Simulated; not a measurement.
# The cost of calculations on C4H9OPSi

C4H9OPSi (SMILES O=[PH]1CC=C([SiH3])C1) has 16 atoms, and is taken here as neutral and with spin multiplicity 1. A run at the r²SCAN-D4/def2-SVP level (151 basis functions) took 1.9 s, on 2 threads of an Intel Xeon 6975P-C (Granite Rapids).

Neighbour distances include: P–O 1.46 Å, C–P 1.83 to 1.84 Å, Si–C 1.88 Å, C–C 1.33 to 1.50 Å. Single points, run with an electronic-structure code. Each one ran with 2 threads of an Intel Xeon 6975P-C (Granite Rapids).

| Method | Basis | Energy (hartree) | HOMO–LUMO gap (eV) | Wall time | Notes |
| --- | --- | --- | --- | --- | --- |
| r²SCAN-D4 | def2-SVP (151 functions) | −863.34427 | 5.06 | 1.9 s | no search from other starts |
| HF | STO-3G (52 functions) | −851.10277 | – | 0.24 s |  |

No cost ratio is given, since the runs differ in settings.

The r²SCAN-D4/def2-SVP run was launched with `dft run input.yaml --threads 2 --pin off --max-ram 5220MiB --events-out events.jsonl --progress --plain --runs-dir runs`.

Times are wall-clock times, each measured once on a shared host, where other jobs can slow it. The program was a development build of December 2026, and later builds may differ in speed. Unless noted, its times include a search for a lower state from other starts. The results hold for the settings shown, and need not be converged.
